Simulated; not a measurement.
# How long does CCSD(T) take for CH6AlAsCl2?

CH6AlAsCl2 (SMILES [CH3][Al-]([Cl])([Cl])[AsH3+]) has 11 atoms, and is taken here as neutral and with spin multiplicity 1. A run at the CCSD(T)/def2-TZVPP level (289 basis functions) finished in 7.2 min, on 4 threads of an Arm Neoverse V2.

Neighbour distances include: Al–As 2.66 Å, Al–Cl 2.12 Å, Al–C 1.94 Å, As–H 1.51 Å. Single points, computed with an electronic-structure code. Each run used 4 threads of an Arm Neoverse V2.

| Method | Basis | Energy (hartree) | Correlation energy (hartree) | HOMO–LUMO gap (eV) | Dipole (D) | Wall time | Notes |
| --- | --- | --- | --- | --- | --- | --- | --- |
| BLYP-D4 | def2-TZVPP (289 functions) | −3440.65553 | – | 5.33 | – | 3.3 s |  |
| revPBE-D4 | def2-TZVPP (289 functions) | −3440.23541 | – | 5.36 | – | 3.0 s |  |
| B97M-V | def2-TZVPP (289 functions) | −3439.92499 | – | 5.83 | – | 14 s |  |
| r²SCAN-D4 | def2-TZVPP (289 functions) | −3440.51124 | – | 5.84 | 4.94 | 7.5 s | also forces |
| CAM-B3LYP-D4 | def2-TZVPP (289 functions) | −3440.76718 | – | 9.83 | – | 7.0 s |  |
| HSE06-D4 | def2-TZVPP (289 functions) | −3439.87308 | – | 6.65 | – | 6.5 s |  |
| PBE0-D4 | def2-TZVPP (289 functions) | −3439.89633 | – | 7.43 | – | 6.0 s |  |
| PBE-QIDH | def2-TZVPP (289 functions) | −3439.31028 | – | – | – | 9.0 s | 25 frozen orbitals |
| MP2 | def2-QZVPP (536 functions) | −3438.03264 | −1.26286 | – | – | 46 s | 25 frozen orbitals |
| RPA@PBE | def2-TZVPP (289 functions) | −3438.15359 | −1.53353 | – | – | 7.5 s | 25 frozen orbitals |
| CCSD(T) | def2-TZVPP (289 functions) | −3437.71388 | −1.02387 | – | – | 7.2 min | 25 frozen orbitals |

On like hardware and at like settings, PBE-QIDH/def2-TZVPP took about 2.8 times as long as BLYP-D4/def2-TZVPP, RPA@PBE/def2-TZVPP about 2.3 times and CCSD(T)/def2-TZVPP about 130 times. No ratio to BLYP-D4/def2-TZVPP is drawn for r²SCAN-D4/def2-TZVPP or MP2/def2-QZVPP, since the runs differ in settings.

The CCSD(T)/def2-TZVPP run was launched with `dft run in.yaml --threads 4 --pin off --events-out ev --progress --plain --max-ram 11315MiB`.

Times are wall-clock times, each measured once on a host shared with other jobs, which makes it rough. The program was a development build of December 2026, and later builds may differ in speed. Unless noted, its times include a search for a lower state from other starts. The results hold for the settings shown, and need not be converged.
